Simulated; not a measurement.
# What PBE and PBE0 cost for CH3O3Tc

CH3O3Tc has 8 atoms, and is taken here as neutral and with spin multiplicity 3, which need not be its ground state. A run at the PBE0-D4/def2-TZVP level (182 basis functions) needed 12 s, on 4 threads of an Arm Neoverse V2.

Neighbour distances: Tc–O 1.68 Å, Tc–C 2.08 Å, C–H 1.10 Å. Single points, run with an electronic-structure code. Settings: def2-TZVP (182 functions); unrestricted; no search from other starts; core potential. Each run used 4 threads of an Arm Neoverse V2.

| Method | Energy (hartree) | Wall time | Notes |
| --- | --- | --- | --- |
| PBE-D4 | −346.25064 | 8.0 s | started from an earlier run |
| r²SCAN-D4 | −346.39286 | 18 s | started from an earlier run |
| PBE0-D4 | −346.15280 | 12 s |  |

No ratio to PBE-D4 is drawn for r²SCAN-D4 or PBE0-D4, because of different settings or a start from an earlier run.

The PBE0-D4 run was launched with `dft run in.yaml --threads 4 --pin off --events-out ev --progress --plain --max-ram 3916MiB`.

Each time is the wall time of a single run on a host shared with other jobs, which makes it rough. The program was a development build of December 2026, and later builds may differ in speed. Results belong to these settings; their convergence is not shown here.
